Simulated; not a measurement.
# How long does PBE0 take for C11H11W?

C11H11W has 23 atoms, and is taken here with a charge of +1 and with spin multiplicity 3, which need not be its ground state. A run at the PBE0-D4/def2-TZVP level (447 basis functions) finished in 5.5 min, on 4 threads of an Intel Xeon at 2.5 GHz. Every run below took under ten minutes.

Neighbour distances: W–C 2.24 to 2.32 Å, C–C 1.44 Å, C–H 1.10 Å. Single points, run with an electronic-structure code. Settings: def2-TZVP (447 functions); unrestricted; no search from other starts; core potential. Each one ran with 4 threads of an Intel Xeon at 2.5 GHz.

| Method | Energy (hartree) | Wall time | Notes |
| --- | --- | --- | --- |
| PBE-D4 | −492.33159 | 1.7 min | started from an earlier run |
| r²SCAN-D4 | −492.62036 | 6.6 min | started from an earlier run |
| PBE0-D4 | −492.33127 | 5.5 min |  |

No ratio to PBE-D4 is drawn for r²SCAN-D4 or PBE0-D4, because of different settings or a start from an earlier run.

The PBE0-D4 run was launched with `dft run in.yaml --threads 4 --pin off --events-out ev --progress --plain --max-ram 6963MiB`.

Each time is the wall time of a single run on a shared host, where other jobs can slow it. The program was a development build of December 2026, and later builds may differ in speed. The results hold for the settings shown, and need not be converged.
